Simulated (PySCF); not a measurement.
# What WP04 and B3LYP cost for C8H7ClO

C8H7ClO (SMILES Cc1ccc(Cl)c(=O)cc1) has 17 atoms, and is taken here as neutral and with spin multiplicity 1. A run at the B3LYP/def2-SVP level (179 basis functions) took 30 s in PySCF, on 1 thread of an Arm Neoverse N1. Every run below took under a minute.

Neighbour distances: C–Cl 1.72 Å, C–O 1.22 Å, C–C 1.35 to 1.50 Å, C–H 1.08 to 1.09 Å. NMR calculation, computed with PySCF 2.14.0 (with in-house routines). Settings: 6-31G* (158 functions); density fitting. WP04 took 46 s on 1 thread of an Arm Neoverse N1. Result: mean C shielding 63.0 ppm, mean H shielding 27.87 ppm, HOMO–LUMO gap 3.60 eV.

The geometry is the same as above. Single point, run with PySCF 2.14.0 (with in-house routines). Settings: def2-SVP (179 functions); density fitting. B3LYP took 30 s on 1 thread of an Arm Neoverse N1. Result: energy −844.03819 hartree, HOMO–LUMO gap 4.03 eV, dipole 5.40 D.

Each time is the wall time of a single run on a host shared with other jobs, which makes it rough. The results hold for the settings shown, and need not be converged.
